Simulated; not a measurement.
# The cost of calculations on WN2H4S2

WN2H4S2 has 9 atoms, and is taken here with a charge of −1 and with spin multiplicity 2. A run at the PBE0-D4/def2-TZVPD level (245 basis functions) took 10 s, on 4 threads of an Arm Neoverse V2, building on an earlier run. Every run below took under a minute.

Neighbour distances: W–S 2.16 Å, W–N 1.95 Å, N–H 1.02 Å. Single points, computed with an electronic-structure code. Settings: def2-TZVPD (245 functions); unrestricted; no search from other starts; core potential; started from an earlier run. Each one ran with 4 threads of an Arm Neoverse V2.

| Method | Energy (hartree) | Wall time |
| --- | --- | --- |
| PBE-D4 | −975.27664 | 6.5 s |
| r²SCAN-D4 | −975.61833 | 12 s |
| PBE0-D4 | −975.27786 | 10 s |

No ratio to PBE-D4 is drawn for r²SCAN-D4 or PBE0-D4, because of a start from an earlier run. The highest filled level lies above zero in at least one run, where the extra charge is then held only by the finite basis.

The PBE0-D4 run was launched with `dft run in.yaml --threads 4 --pin off --events-out ev --progress --plain --max-ram 3916MiB`.

Each time is the wall time of a single run on a shared host, where other jobs can slow it. The program was a development build of December 2026, and later builds may differ in speed. Results belong to these settings; their convergence is not shown here.
